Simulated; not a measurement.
# Timings for CGeSi: PBE, CCSDT(Q) and more

CGeSi has 3 atoms, and is taken here with a charge of +1 and with spin multiplicity 4, which need not be its ground state. A run at the CCSDT(Q)/cc-pVDZ level (59 basis functions) needed 64 s, on 1 thread of an Arm Neoverse V1. Every run below took under five minutes.

Neighbour distances: Ge–Si 2.39 Å, Ge–C 1.98 Å, Si–C 1.74 Å. Single points, run with an electronic-structure code. Each run used 1 thread of an Arm Neoverse V1.

| Method | Basis | Energy (hartree) | Correlation energy (hartree) | Wall time | Notes |
| --- | --- | --- | --- | --- | --- |
| LDA | cc-pVDZ (59 functions) | −2399.40373 | – | 4.8 s | unrestricted |
| PBE | cc-pVDZ (59 functions) | −2403.57510 | – | 12 s | unrestricted |
| r²SCAN | cc-pVDZ (59 functions) | −2404.01779 | – | 13 s | unrestricted |
| HF | cc-pVDZ (59 functions) | −2401.69320 | – | 4.9 s | unrestricted |
| B3LYP | cc-pVDZ (59 functions) | −2404.13739 | – | 4.1 s | unrestricted |
| PBE0 | cc-pVDZ (59 functions) | −2403.64710 | – | 3.9 s | unrestricted |
| ωB97M-V | cc-pVDZ (59 functions) | −2403.93434 | – | 16 s | unrestricted |
| B2PLYP | cc-pVDZ (59 functions) | −2403.50124 | – | 12 s | 20 frozen orbitals; unrestricted |
| MP2 | 6-31G* (69 functions) | −2401.64840 | −0.24649 | 10 s | 20 frozen orbitals; restricted open-shell; also forces |
| RPA@PBE | cc-pVDZ (59 functions) | −2402.06998 | −0.41492 | 19 s | 20 frozen orbitals; unrestricted |
| CCSD(T) | cc-pVDZ (59 functions) | −2401.96411 | −0.27091 | 26 s | 20 frozen orbitals; unrestricted |
| CCSDT(Q) | cc-pVDZ (59 functions) | −2401.96862 | −0.27542 | 64 s | 20 frozen orbitals; unrestricted |

No ratio to PBE/cc-pVDZ is drawn for the higher levels, because of different settings or searches for a lower state. ⟨S²⟩ of the unrestricted determinant reaches 3.96, against 3.75 for a pure spin state. CCSDT(Q)/cc-pVDZ lies 4.51 millihartree below CCSD(T)/cc-pVDZ. The T1 diagnostic reaches 0.060, so coupled cluster is less dependable here than usual.

The CCSDT(Q)/cc-pVDZ run was launched with `dft run in.yaml --threads 1 --pin off --events-out ev --progress --plain --max-ram 2393MiB`.

Times are wall-clock times, each measured once on a shared host, where other jobs can slow it. The program was a development build of December 2026, and later builds may differ in speed. Unless noted, its times include a search for a lower state from other starts. The results hold for the settings shown, and need not be converged.
